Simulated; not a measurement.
LiYB4H16 at 2 levels of theory: results, times and hardware

The system is a periodic cell of composition LiYB4H16. A run at the r²SCAN level (44 atoms, 5×5×3 k mesh) finished in 2.3 min, on 1 thread of an Arm Neoverse V1. Every run below took under five minutes.

Cell: 44 atoms, space group P-42c, edges of 6.127, 6.127 and 12.213 Å, angles of 90°, 10.42 Å³ per atom. Single points with forces, stress, populations and field gradients, computed with an electronic-structure code. Settings: a 5×5×3 k mesh; no spin polarisation. Hardware for each run: 1 thread of an Arm Neoverse V1.

Method  Basis        Gap (eV)  Pressure (GPa)  Largest force (eV/Å)  Wall time
PBE     PAW, 420 eV  5.78      0.1             0.130                 74 s
r²SCAN  PAW, 500 eV  6.27      −0.8            0.204                 2.3 min

No cost ratio is given, since the runs differ in settings.

The r²SCAN run was launched with:
    dft run input.yaml --threads 1 --pin off --max-ram 2560MiB --backend cpu --events-out ev --progress --plain --runs-dir out

Times are wall-clock times, each measured once on a shared host, where other jobs can slow it. The program was a development build of December 2026, and later builds may differ in speed. Gaps are read on the k mesh, which can miss the band edges. The results hold for the settings shown, and need not be converged.
